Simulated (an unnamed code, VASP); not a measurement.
# The cost of calculations on InAl15N16

The system is a periodic cell of composition InAl15N16. A run at the HSE06 level (96 atoms, 1×1×1 k mesh) took 8.8 min in VASP, on one NVIDIA H100 GPU and 4 MPI ranks on an AMD EPYC 7R13 (Zen 3).

Cell: 96 atoms, space group P1, edges of 9.418, 10.864 and 10.070 Å, angles of 90°, 10.73 Å³ per atom. Single point with forces and stress, run with VASP 6.6.1. Settings: plane waves to 520 eV with PAW (Al, In_d, N); a 1×1×1 k mesh; no spin polarisation. HSE06 (PRECFOCK = Fast) took 8.8 min on one NVIDIA H100 GPU and 4 MPI ranks on an AMD EPYC 7R13 (Zen 3). Result: gap 4.94 eV, pressure −1.9 GPa, largest force 0.158 eV/Å.

The time of HSE06 includes a first step with PBE, which took 2.4 min. A busy host probably lengthened the run of HSE06.

Starting cell: 96 atoms, space group P1, edges of 9.418, 10.875 and 10.055 Å, angles of 90°, 10.73 Å³ per atom. Relaxation of the atoms and part of the cell, computed with the unnamed code. Further output: populations. Settings: plane waves to 420 eV with PAW; a 1×1×1 shifted k mesh; no spin polarisation; symmetry off; PBEsol. Result: relaxed volume 10.73 Å³/atom, gap 4.32 eV.

Each step of the HSE06 run was launched with `mpirun -np 4 vasp_gam > vasp.out`.

Times are wall-clock times, each measured once on a host shared with other jobs, which makes it rough. Other jobs may have used the GPU too. Gaps are read on the k mesh, which can miss the band edges. The results hold for the settings shown, and need not be converged.
